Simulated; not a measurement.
# How long does CCSD(T) take for C3H10OSi?

C3H10OSi (SMILES CC[SiH](C)O) has 15 atoms, and is taken here as neutral and with spin multiplicity 1. A run at the CCSD(T)/def2-SVP level (124 basis functions) needed 27 s, on 2 threads of an Intel Xeon at 2.5 GHz (Skylake/Cascade Lake). Every run below took under a minute.

Neighbour distances include: Si–O 1.68 Å, Si–C 1.87 to 1.88 Å, C–C 1.53 Å, Si–H 1.50 Å. Single points, run with an electronic-structure code. Hardware for each run: 2 threads of an Intel Xeon at 2.5 GHz (Skylake/Cascade Lake).

| Method | Basis | Energy (hartree) | Correlation energy (hartree) | HOMO–LUMO gap (eV) | Dipole (D) | Wall time | Notes |
| --- | --- | --- | --- | --- | --- | --- | --- |
| PBE0 | def2-SVPD (187 functions) | −484.54434 | – | 8.20 | 1.18 | 13 s | also forces |
| MP2 | def2-TZVPP (306 functions) | −484.28555 | −0.90294 | – | – | 19 s | 9 frozen orbitals |
| CCSD(T) | def2-SVP (124 functions) | −483.85724 | −0.80924 | – | – | 27 s | 9 frozen orbitals |

No ratio to PBE0/def2-SVPD is drawn for MP2/def2-TZVPP or CCSD(T)/def2-SVP, since the runs differ in settings.

Another geometry was used too. Neighbour distances include: Si–O 1.63 Å, Si–C 1.90 to 1.91 Å, C–C 1.53 Å, Si–H 1.46 Å. Single point, run with an electronic-structure code. Settings: def2-SVP (124 functions); no search from other starts. r²SCAN-D4 took 2.7 s on 2 threads of an Arm Neoverse V2. Result: energy −484.73071 hartree, HOMO–LUMO gap 7.70 eV.

The CCSD(T)/def2-SVP run was launched with `dft run input.yaml --threads 2 --pin off --max-ram 4350MiB --events-out events.jsonl --progress --plain --runs-dir runs`.

Each time is the wall time of a single run on a shared host, where other jobs can slow it. The program was a development build of December 2026, and later builds may differ in speed. Unless noted, its times include a search for a lower state from other starts. The results hold for the settings shown, and need not be converged.
